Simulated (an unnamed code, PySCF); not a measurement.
C5H6S3: results and run times by method

C5H6S3 (SMILES CSc1ccc(S)s1) has 14 atoms, and is taken here as neutral and with spin multiplicity 1. A run at the CCSD(T)/def2-SVP level (154 basis functions) finished in 41 s in the unnamed code, on 4 threads of an Arm Neoverse V1.

Neighbour distances: C–S 1.74 to 1.82 Å, C–C 1.38 to 1.42 Å, S–H 1.36 Å, C–H 1.09 to 1.10 Å. Single points, computed with the unnamed code. Hardware for each run: 4 threads of an Arm Neoverse V1.

Method   Basis                       Energy (hartree)  Correlation energy (hartree)  Wall time  Notes
MP2      def2-TZVPP (365 functions)  −1386.83902       −1.33783                      15 s       20 frozen orbitals
CCSD(T)  def2-SVP (154 functions)    −1386.04276       −1.17507                      41 s       20 frozen orbitals

No ratio is drawn from the two times, since the runs differ in settings.

Another geometry was used too. Neighbour distances: C–S 1.74 to 1.82 Å, C–C 1.36 to 1.41 Å, S–H 1.33 Å, C–H 1.07 to 1.09 Å. TDDFT calculation with polarisability, run with PySCF 2.14.0 (with in-house routines). Settings: def2-SVPD (229 functions); density fitting; PBE0 (6 singlets and 2 triplets). Result: lowest singlet excitation 3.88 eV, HOMO–LUMO gap 4.97 eV.

Another geometry was used too. Neighbour distances: C–S 1.73 to 1.81 Å, C–C 1.36 to 1.41 Å, S–H 1.33 Å, C–H 1.07 to 1.09 Å. Single point, run with the unnamed code. Settings: def2-SVP (154 functions); no search from other starts. r²SCAN-D4 took 2.7 s on 4 threads of an Arm Neoverse V1. Result: energy −1387.99172 hartree.

The CCSD(T)/def2-SVP run was launched with:
    dft run input.yaml --threads 4 --pin off --max-ram 7830MiB --events-out events.jsonl --progress --plain --runs-dir runs

Each time is the wall time of a single run on a host shared with other jobs, which makes it rough. The unnamed code was a development build of December 2026, and later builds may differ in speed. Unless noted, its times include a search for a lower state from other starts. The results hold for the settings shown, and need not be converged.
